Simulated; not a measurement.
# Timings for CH6AlFGe: LDA, CCSD(T) and more

CH6AlFGe (SMILES [CH3][Al]([F])[GeH3]) has 10 atoms, and is taken here as neutral and with spin multiplicity 1. A run at the CCSD(T)/def2-TZVPP level (236 basis functions) took 1.7 min, on 4 threads of an Arm Neoverse V2.

Neighbour distances include: Al–Ge 2.47 Å, Al–F 1.66 Å, Al–C 1.94 Å, Ge–H 1.54 Å. Single points, run with an electronic-structure code. Each one ran with 4 threads of an Arm Neoverse V2.

| Method | Basis | Energy (hartree) | Correlation energy (hartree) | HOMO–LUMO gap (eV) | Dipole (D) | Wall time | Notes |
| --- | --- | --- | --- | --- | --- | --- | --- |
| LDA | def2-TZVPP (236 functions) | −2455.88533 | – | 4.29 | – | 0.90 s |  |
| BLYP-D4 | def2-TZVPP (236 functions) | −2461.18005 | – | 4.35 | – | 1.4 s |  |
| B97M-V | def2-TZVPP (236 functions) | −2460.66739 | – | 4.77 | – | 7.5 s |  |
| r²SCAN-D4 | def2-TZVPP (236 functions) | −2461.04491 | – | 4.86 | 1.75 | 3.8 s | also forces |
| HSE06-D4 | def2-TZVPP (236 functions) | −2460.61286 | – | 5.46 | – | 2.7 s |  |
| PBE0-D4 | def2-TZVPP (236 functions) | −2460.62590 | – | 6.22 | – | 2.4 s |  |
| ωB97X-V | def2-TZVPP (236 functions) | −2460.87011 | – | 10.36 | – | 6.5 s |  |
| PBE-QIDH | def2-TZVPP (236 functions) | −2460.18974 | – | – | – | 4.0 s | 16 frozen orbitals |
| MP2 | def2-QZVPP (453 functions) | −2459.37444 | −1.07744 | – | – | 14 s | 16 frozen orbitals |
| RPA@PBE | def2-TZVPP (236 functions) | −2459.43724 | −1.26035 | – | – | 3.4 s | 16 frozen orbitals |
| CCSD(T) | def2-TZVPP (236 functions) | −2459.07295 | −0.83229 | – | – | 1.7 min | 16 frozen orbitals |

At the same numerical settings on the same kind of machine, PBE-QIDH/def2-TZVPP took about 2.8 times as long as BLYP-D4/def2-TZVPP, RPA@PBE/def2-TZVPP about 2.4 times and CCSD(T)/def2-TZVPP about 70 times. No ratio to BLYP-D4/def2-TZVPP is drawn for r²SCAN-D4/def2-TZVPP or MP2/def2-QZVPP, since the runs differ in settings.

The CCSD(T)/def2-TZVPP run was launched with `dft run in.yaml --threads 4 --pin off --events-out ev --progress --plain --max-ram 10444MiB`.

Each time is the wall time of a single run on a shared host, where other jobs can slow it. The program was a development build of December 2026, and later builds may differ in speed. Unless noted, its times include a search for a lower state from other starts. Results belong to these settings; their convergence is not shown here.
